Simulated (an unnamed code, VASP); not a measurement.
# What PBE and HSE06 cost for GaB2As3

The system is a crystal of composition GaB2As3. A run at the HSE06 level (6 atoms, 6×6×2 k mesh) finished in 87 s in the unnamed code, on 4 threads of an Arm Neoverse V1.

Cell: 6 atoms, space group P3m1, edges of 3.583, 3.583 and 8.926 Å, angles of 90°, 90° and 120°, 16.54 Å³ per atom. Single points with forces, stress and bands on a path, computed with the unnamed code. Settings: no spin polarisation. Each one ran with 4 threads of an Arm Neoverse V1.

| Method | Basis | k mesh | Gap (eV) | Pressure (GPa) | Largest force (eV/Å) | Wall time | Notes |
| --- | --- | --- | --- | --- | --- | --- | --- |
| PBE | PAW, 420 eV | 12×12×4 | 0.24 | 2.4 | 0.257 | 12 s | also fields on a grid |
| r²SCAN | PAW, 500 eV | 12×12×4 | 0.47 | 0.0 | 0.003 | 18 s |  |
| HSE06 | PAW, 420 eV | 6×6×2 | 0.95 | −0.3 | 0.145 | 87 s |  |
| PBE0 | PAW, 420 eV | 6×6×2 | 1.62 | −0.5 | 0.135 | 85 s |  |

No ratio to PBE is drawn for r²SCAN, HSE06 or PBE0, since the runs differ in settings.

The cell is the same as above. Single points with forces and stress, computed with VASP 6.6.1. Settings: plane waves to 520 eV with PAW (As, B, Ga_d); no spin polarisation.

| Method | k mesh | Gap (eV) | Pressure (GPa) | Largest force (eV/Å) | Notes |
| --- | --- | --- | --- | --- | --- |
| PBE | 12×12×4 | 0.23 | 2.8 | 0.232 | also fields on a grid |
| r²SCAN | 12×12×4 | 0.46 | 0.2 | 0.023 |  |
| PBE0 | 6×6×2 | 1.65 | −0.7 | 0.131 | PRECFOCK = Fast |

From PBE to r²SCAN the gap goes from 0.23 to 0.46 eV.

Starting cell: 6 atoms, space group P3m1, edges of 3.607, 3.607 and 9.007 Å, angles of 90°, 90° and 120°, 16.91 Å³ per atom. Relaxation of cell and atoms, computed with the unnamed code. Settings: plane waves to 500 eV with PAW; a 12×12×4 k mesh; no spin polarisation. r²SCAN took 64 s on 4 threads of an Arm Neoverse V1. Result: relaxed volume 16.54 Å³/atom, gap 0.47 eV.

The HSE06 run was launched with `dft run input.yaml --threads 4 --pin off --max-ram 6451MiB --backend cpu --events-out ev --progress --plain --runs-dir out`.

Each time is the wall time of a single run on a host shared with other jobs, which makes it rough. The unnamed code was a development build of December 2026, and later builds may differ in speed. Gaps are read on the k mesh, which can miss the band edges. Results belong to these settings; their convergence is not shown here.
